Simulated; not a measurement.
# The cost of calculations on C7H10

C7H10 (SMILES C=C1CC(C)C1=C) has 17 atoms, and is taken here as neutral and with spin multiplicity 1. A run at the CCSD(T)/def2-SVP level (148 basis functions) finished in 34 s, on 4 threads of an Arm Neoverse V1.

Neighbour distances: C–C 1.35 to 1.57 Å, C–H 1.10 to 1.11 Å. Single points, computed with an electronic-structure code. Hardware for each run: 4 threads of an Arm Neoverse V1.
- MP2 (def2-TZVPP, 357 functions; 7 frozen orbitals): 11 s; energy −272.07246 hartree, correlation energy −1.15127 hartree
- CCSD(T) (def2-SVP, 148 functions; 7 frozen orbitals): 34 s; energy −271.69020 hartree, correlation energy −1.06034 hartree

No cost ratio is given, since the runs differ in settings.

Another geometry was used too. Neighbour distances: C–C 1.32 to 1.55 Å, C–H 1.08 to 1.09 Å. Single point, run with an electronic-structure code. Settings: def2-SVP (148 functions); no search from other starts. r²SCAN-D4 took 2.1 s on 4 threads of an Arm Neoverse V1. Result: energy −272.32461 hartree.

The CCSD(T)/def2-SVP run was launched with `dft run input.yaml --threads 4 --pin off --max-ram 7830MiB --events-out events.jsonl --progress --plain --runs-dir runs`.

Each time is the wall time of a single run on a shared host, where other jobs can slow it. The program was a development build of December 2026, and later builds may differ in speed. Unless noted, its times include a search for a lower state from other starts. The results hold for the settings shown, and need not be converged.
